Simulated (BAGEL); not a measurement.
# C4H4P: results and run times by method

C4H4P (SMILES C#C[P-]C=C) has 9 atoms, and is taken here with a charge of −1 and with spin multiplicity 1. A run at the B3LYP/6-31G* level (82 basis functions) needed 11 s in BAGEL, on 1 thread of an Intel Xeon 6975P-C (Granite Rapids). Every run below took under a minute.

Neighbour distances: C–P 1.74 to 1.77 Å, C–C 1.21 to 1.34 Å, C–H 1.05 to 1.09 Å. Single points, computed with BAGEL 1.2.2. Settings: 6-31G* (82 functions); density fitting with qzvpp-jkfit. Each one ran with 1 thread of an Intel Xeon 6975P-C (Granite Rapids).
- HF: 1.6 s; energy −494.41093 hartree, HOMO–LUMO gap 10.57 eV
- B3LYP: 11 s; energy −496.09229 hartree, HOMO–LUMO gap 4.59 eV
- PBE0: 9.3 s; energy −495.75243 hartree, HOMO–LUMO gap 4.95 eV

No ratio to HF is drawn for B3LYP or PBE0, because of a very short run. The highest filled level lies above zero in at least one run, where the extra charge is then held only by the finite basis.

The B3LYP run was launched with `BAGEL_NUM_THREADS=1 BAGEL job.json > job.out`.

Each time is the wall time of a single run on a host shared with other jobs, which makes it rough. The results hold for the settings shown, and need not be converged.
